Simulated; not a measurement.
# InBH3O at 2 levels of theory: results, times and hardware

InBH3O has 6 atoms, and is taken here with a charge of +1 and with spin multiplicity 1. A run at the r²SCAN-D4/def2-SVP level (69 basis functions) finished in 4.5 s, on 1 thread of an AMD EPYC (Zen 3). Every run below took under ten seconds.

Neighbour distances: In–O 2.57 Å, B–O 1.19 Å, B–H 1.14 Å. No bond of normal length joins InBHO, H and H, which come within 0.82 Å. Single points, run with an electronic-structure code. Hardware for each run: 1 thread of an AMD EPYC (Zen 3).
- r²SCAN-D4 (def2-SVP, 69 functions; no search from other starts; core potential): 4.5 s; energy −291.74328 hartree
- HF (STO-3G, 40 functions): 1.4 s; energy −5782.69908 hartree

No cost ratio is given, since the runs differ in settings. A busy host probably lengthened the run of r²SCAN-D4/def2-SVP.

The r²SCAN-D4/def2-SVP run was launched with `dft run input.yaml --threads 1 --pin off --max-ram 2610MiB --events-out events.jsonl --progress --plain --runs-dir runs`.

Times are wall-clock times, each measured once on a shared host, where other jobs can slow it. The program was a development build of December 2026, and later builds may differ in speed. Unless noted, its times include a search for a lower state from other starts. The results hold for the settings shown, and need not be converged.
